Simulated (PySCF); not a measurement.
# C7H6F5N at 2 levels of theory: results, times and hardware

C7H6F5N (SMILES FC(F)c1ccn(CC(F)(F)F)c1) has 19 atoms, and is taken here as neutral and with spin multiplicity 1. An NMR calculation at the PBE0/pcSseg-1 level (251 basis functions) needed 46 s in PySCF, on 1 thread of an AMD EPYC 7B13 (Zen 3).

Neighbour distances: C–F 1.33 to 1.36 Å, C–N 1.36 to 1.43 Å, C–C 1.36 to 1.54 Å, C–H 1.07 to 1.10 Å. NMR calculation, computed with PySCF 2.14.0 (with in-house routines). Settings: pcSseg-1 (251 functions); density fitting. PBE0 took 46 s on 1 thread of an AMD EPYC 7B13 (Zen 3). Result: mean C shielding 72.2 ppm, mean H shielding 25.72 ppm, HOMO–LUMO gap 6.85 eV.

Another geometry was used too. Neighbour distances: C–F 1.33 to 1.36 Å, C–N 1.36 to 1.44 Å, C–C 1.37 to 1.53 Å, C–H 1.08 to 1.10 Å. NMR calculation, computed with PySCF 2.14.0 (with in-house routines). Settings: pcSseg-1 (251 functions); density fitting; continuum solvent, dichloromethane. B97-D took 37 s on 1 thread of an AMD EPYC 7B13 (Zen 3). Result: mean C shielding 69.4 ppm, mean H shielding 25.60 ppm, HOMO–LUMO gap 4.95 eV.

Each time is the wall time of a single run on a shared host, where other jobs can slow it. The results hold for the settings shown, and need not be converged.
